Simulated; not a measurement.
# C2H8LiNSi at 2 levels of theory: results, times and hardware

C2H8LiNSi has 13 atoms, and is taken here as neutral and with spin multiplicity 1. A run at the r²SCAN-D4/def2-SVP level (109 basis functions) finished in 2.3 s, on 2 threads of an Arm Neoverse V1. Every run below took under ten seconds.

Neighbour distances include: Si–N 1.72 Å, C–N 1.43 to 1.48 Å, Li–N 2.29 Å, Li–C 1.91 to 2.48 Å. Single points, computed with an electronic-structure code. Hardware for each run: 2 threads of an Arm Neoverse V1.
- r²SCAN-D4 (def2-SVP, 109 functions; no search from other starts): 2.3 s; energy −432.43224 hartree
- HF (STO-3G, 37 functions): 0.20 s; energy −426.09911 hartree

No cost ratio is given, since the runs differ in settings.

The r²SCAN-D4/def2-SVP run was launched with `dft run input.yaml --threads 2 --pin off --max-ram 4350MiB --events-out events.jsonl --progress --plain --runs-dir runs`.

Times are wall-clock times, each measured once on a shared host, where other jobs can slow it. The program was a development build of December 2026, and later builds may differ in speed. Unless noted, its times include a search for a lower state from other starts. Results belong to these settings; their convergence is not shown here.
